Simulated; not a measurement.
# Timings for C4H5FS: PBE, CCSD(T) and more

C4H5FS (SMILES CC=C(F)C=S) has 11 atoms, and is taken here as neutral and with spin multiplicity 1. A run at the CCSD(T)/def2-TZVPP level (267 basis functions) finished in 4.2 min, on 4 threads of an Arm Neoverse V2.

Neighbour distances: C–S 1.62 Å, C–F 1.35 Å, C–C 1.33 to 1.48 Å, C–H 1.09 Å. Single points, run with an electronic-structure code. Each one ran with 4 threads of an Arm Neoverse V2.

| Method | Basis | Energy (hartree) | Correlation energy (hartree) | HOMO–LUMO gap (eV) | Dipole (D) | Wall time | Notes |
| --- | --- | --- | --- | --- | --- | --- | --- |
| PBE-D4 | def2-TZVPP (267 functions) | −653.08317 | – | 1.73 | 2.33 | 2.8 s | also forces |
| r²SCAN-D4 | def2-TZVPP (267 functions) | −653.38331 | – | 2.01 | 2.46 | 5.5 s | also forces |
| B3LYP-D4 | def2-TZVPP (267 functions) | −653.58004 | – | 3.38 | 2.23 | 5.5 s | also forces |
| PBE0-D4 | def2-TZVPP (267 functions) | −653.12471 | – | 3.80 | – | 3.4 s |  |
| ωB97X-V | def2-TZVPP (267 functions) | −653.39784 | – | 8.30 | – | 8.0 s |  |
| B2PLYP | def2-TZVPP (267 functions) | −653.22122 | – | – | – | 7.5 s | 10 frozen orbitals |
| MP2 | def2-QZVPP (505 functions) | −652.58434 | −1.14330 | – | – | 27 s | 10 frozen orbitals |
| CCSD(T) | def2-TZVPP (267 functions) | −652.57343 | −1.15448 | – | – | 4.2 min | 10 frozen orbitals |

On like hardware and at like settings, r²SCAN-D4/def2-TZVPP took about 2.0 times as long as PBE-D4/def2-TZVPP, and B3LYP-D4/def2-TZVPP about 2.0 times. No ratio to PBE-D4/def2-TZVPP is drawn for the other higher levels, since the runs differ in settings.

The CCSD(T)/def2-TZVPP run was launched with `dft run in.yaml --threads 4 --pin off --events-out ev --progress --plain --max-ram 10444MiB`.

Times are wall-clock times, each measured once on a shared host, where other jobs can slow it. The times of the program are those of a development build of December 2026. Unless noted, its times include a search for a lower state from other starts. Results belong to these settings; their convergence is not shown here.
